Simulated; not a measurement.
# C2H7Si at 6 levels of theory: results, times and hardware

C2H7Si has 10 atoms, and is taken here with a charge of +1 and with spin multiplicity 1. A run at the CCSD(T)/def2-TZVPP level (202 basis functions) finished in 18 s, on 2 threads of an Intel Xeon 6975P-C (Granite Rapids). Every run below took under a minute.

Neighbour distances: Si–C 1.80 to 2.17 Å, C–C 1.56 Å, Si–H 1.47 Å, C–H 1.09 to 1.16 Å. Single points, computed with an electronic-structure code. Settings: def2-TZVPP (202 functions). Hardware for each run: 2 threads of an Intel Xeon 6975P-C (Granite Rapids).
- PBE-D4: 1.4 s; energy −369.37721 hartree
- r²SCAN-D4: 2.2 s; energy −369.56282 hartree
- B3LYP-D4: 1.6 s; energy −369.67678 hartree
- PBE0-D4: 1.6 s; energy −369.42246 hartree, HOMO–LUMO gap 7.62 eV
- ωB97M-V: 3.9 s; energy −369.56413 hartree
- CCSD(T) (7 frozen orbitals): 18 s; energy −369.01361 hartree, correlation energy −0.52167 hartree

At the same numerical settings on the same kind of machine, r²SCAN-D4 took about 1.6 times as long as PBE-D4, ωB97M-V about 2.9 times and CCSD(T) about 13 times.

The CCSD(T) run was launched with `dft run in.yaml --threads 2 --pin off --events-out ev --progress --plain --max-ram 4352MiB`.

Each time is the wall time of a single run on a shared host, where other jobs can slow it. The program was a development build of December 2026, and later builds may differ in speed. Unless noted, its times include a search for a lower state from other starts. Results belong to these settings; their convergence is not shown here.
